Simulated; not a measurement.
# What PBE and PBE0 cost for Ga2PBr3

Ga2PBr3 has 6 atoms, and is taken here as neutral and with spin multiplicity 3, which need not be its ground state. A run at the PBE0-D4/def2-SVP level (178 basis functions) needed 27 s, on 4 threads of an Arm Neoverse V2. Every run below took under a minute.

Neighbour distances: Ga–Br 2.27 to 2.54 Å, Ga–Ga 2.84 Å, Ga–P 2.21 Å. Single points, computed with an electronic-structure code. Settings: def2-SVP (178 functions); unrestricted; no search from other starts. Hardware for each run: 4 threads of an Arm Neoverse V2.
- PBE-D4 (started from an earlier run): 7.0 s; energy −11910.21574 hartree
- r²SCAN-D4 (started from an earlier run): 42 s; energy −11912.04137 hartree
- PBE0-D4: 27 s; energy −11910.58079 hartree

No ratio to PBE-D4 is drawn for r²SCAN-D4 or PBE0-D4, because of different settings or a start from an earlier run.

The PBE0-D4 run was launched with `dft run in.yaml --threads 4 --pin off --events-out ev --progress --plain --max-ram 4787MiB`.

Times are wall-clock times, each measured once on a host shared with other jobs, which makes it rough. The times of the program are those of a development build of December 2026. The results hold for the settings shown, and need not be converged.
